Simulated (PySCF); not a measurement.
# GeP3NH8 at 2 levels of theory: results, times and hardware

GeP3NH8 (SMILES [NH2][Ge]([PH2])([PH2])[PH2]) has 13 atoms, and is taken here as neutral and with spin multiplicity 1. An NMR calculation at the PBE0/pcSseg-1 level (170 basis functions) finished in 23 s in PySCF, on 1 thread of an Arm Neoverse V2.

Neighbour distances: Ge–P 2.25 to 2.43 Å, Ge–N 1.82 Å, P–H 1.38 to 1.52 Å, N–H 1.00 to 1.02 Å. TDDFT calculation with polarisability, computed with PySCF 2.14.0 (with in-house routines). Settings: def2-SVPD (194 functions); density fitting. ωB97X-D (5 singlets and 2 triplets) took 37 s on 1 thread of an Arm Neoverse V2. Result: lowest singlet excitation 5.66 eV, HOMO–LUMO gap 9.51 eV.

The geometry is the same as above. NMR calculation with field gradients, run with PySCF 2.14.0 (with in-house routines). Settings: pcSseg-1 (170 functions); density fitting. PBE0 took 23 s on 1 thread of an Arm Neoverse V2. Result: mean H shielding 29.63 ppm, HOMO–LUMO gap 6.24 eV.

Times are wall-clock times, each measured once on a host shared with other jobs, which makes it rough. The results hold for the settings shown, and need not be converged.
